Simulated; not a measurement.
# What HF and r²SCAN cost for C4H5FO2

C4H5FO2 (SMILES FC1OC=CCO1) has 12 atoms, and is taken here as neutral and with spin multiplicity 1. A run at the r²SCAN-D4/def2-SVP level (123 basis functions) finished in 2.1 s, on 2 threads of an Intel Xeon. Every run below took under ten seconds.

Neighbour distances: C–F 1.35 Å, C–O 1.37 to 1.42 Å, C–C 1.33 to 1.50 Å, C–H 1.07 to 1.11 Å. Single points, computed with an electronic-structure code. Each run used 2 threads of an Intel Xeon.

| Method | Basis | Energy (hartree) | Wall time | Notes |
| --- | --- | --- | --- | --- |
| r²SCAN-D4 | def2-SVP (123 functions) | −405.17721 | 2.1 s | no search from other starts |
| HF | STO-3G (40 functions) | −398.23436 | 0.33 s |  |

No ratio is drawn from the two times, since the runs differ in settings.

The r²SCAN-D4/def2-SVP run was launched with `dft run input.yaml --threads 2 --pin off --max-ram 4350MiB --events-out events.jsonl --progress --plain --runs-dir runs`.

Times are wall-clock times, each measured once on a host shared with other jobs, which makes it rough. The program was a development build of December 2026, and later builds may differ in speed. Unless noted, its times include a search for a lower state from other starts. The results hold for the settings shown, and need not be converged.
